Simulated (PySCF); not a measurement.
# The cost of calculations on C5H8O4

C5H8O4 (SMILES COC(=O)COC(C)=O) has 17 atoms, and is taken here as neutral and with spin multiplicity 1. A TDDFT calculation at the PBE0/def2-SVPD level (256 basis functions) took 34 s in PySCF, on 1 thread of an AMD EPYC 9R14 (Zen 4). Every run below took under a minute.

Neighbour distances: C–O 1.20 to 1.42 Å, C–C 1.50 to 1.53 Å, C–H 1.09 Å. TDDFT calculation with polarisability, run with PySCF 2.14.0 (with in-house routines). Settings: def2-SVPD (256 functions); density fitting. PBE0 (6 singlets and 2 triplets) took 34 s on 1 thread of an AMD EPYC 9R14 (Zen 4). Result: lowest singlet excitation 6.00 eV, HOMO–LUMO gap 8.19 eV.

Another geometry was used too. Neighbour distances: C–O 1.20 to 1.42 Å, C–C 1.50 to 1.53 Å, C–H 1.09 to 1.10 Å. NMR calculation, computed with PySCF 2.14.0 (with in-house routines). Settings: pcSseg-1 (193 functions); density fitting; continuum solvent, chloroform. CAM-B3LYP took 40 s on 1 thread of an Arm Neoverse V1. Result: mean C shielding 83.1 ppm, mean H shielding 28.14 ppm, HOMO–LUMO gap 11.06 eV.

Each time is the wall time of a single run on a host shared with other jobs, which makes it rough. The results hold for the settings shown, and need not be converged.
